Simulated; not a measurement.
C2H10Ga2O2 at 11 levels of theory: results, times and hardware

C2H10Ga2O2 has 16 atoms, and is taken here as neutral and with spin multiplicity 1. A run at the CCSD(T)/def2-TZVPP level (360 basis functions) finished in 22 s, on one NVIDIA H100 GPU and 2 threads of an AMD EPYC 7R13 (Zen 3). Every run below took under a minute.

Neighbour distances include: Ga–Ga 2.95 Å, Ga–O 1.97 Å, Ga–C 1.96 Å, Ga–H 1.57 Å. Single points, computed with an electronic-structure code. Hardware for each run: one NVIDIA H100 GPU and 2 threads of an AMD EPYC 7R13 (Zen 3).

Method     Basis                       Energy (hartree)  Correlation energy (hartree)  HOMO–LUMO gap (eV)  Dipole (D)  Wall time  Notes
BLYP-D4    def2-TZVPP (360 functions)  −4082.68703       –                             5.51                –           3.6 s
revPBE-D4  def2-TZVPP (360 functions)  −4082.27733       –                             5.65                –           3.6 s
B97M-V     def2-TZVPP (360 functions)  −4081.83157       –                             6.11                –           8.5 s
r²SCAN-D4  def2-TZVPP (360 functions)  −4082.47209       –                             6.29                1.10        3.9 s      also forces
HSE06-D4   def2-TZVPP (360 functions)  −4081.83470       –                             6.88                –           5.5 s
PBE0-D4    def2-TZVPP (360 functions)  −4081.84916       –                             7.65                –           8.0 s
ωB97X-V    def2-TZVPP (360 functions)  −4082.18624       –                             11.88               –           8.5 s
B2PLYP     def2-TZVPP (360 functions)  −4081.70468       –                             –                   –           4.0 s      22 frozen orbitals
MP2        def2-QZVPP (706 functions)  −4079.98128       −1.88650                      –                   –           15 s       22 frozen orbitals
RPA@PBE    def2-TZVPP (360 functions)  −4080.00510       −2.10730                      –                   –           3.0 s      22 frozen orbitals
CCSD(T)    def2-TZVPP (360 functions)  −4079.41495       −1.41128                      –                   –           22 s       22 frozen orbitals

No ratio to BLYP-D4/def2-TZVPP is drawn for the higher levels, because of different settings or a GPU on a shared host. A busy host probably lengthened the runs of MP2/def2-QZVPP and CCSD(T)/def2-TZVPP.

The CCSD(T)/def2-TZVPP run was launched with:
    dft run in.yaml --threads 2 --pin off --events-out ev --progress --plain --max-ram 22528MiB --backend cuda --devices 0, --max-vram 18GiB

Times are wall-clock times, each measured once on a host shared with other jobs, which makes it rough. Other jobs may have used the GPU too. The program was a development build of December 2026, and later builds may differ in speed. Unless noted, its times include a search for a lower state from other starts. The results hold for the settings shown, and need not be converged.
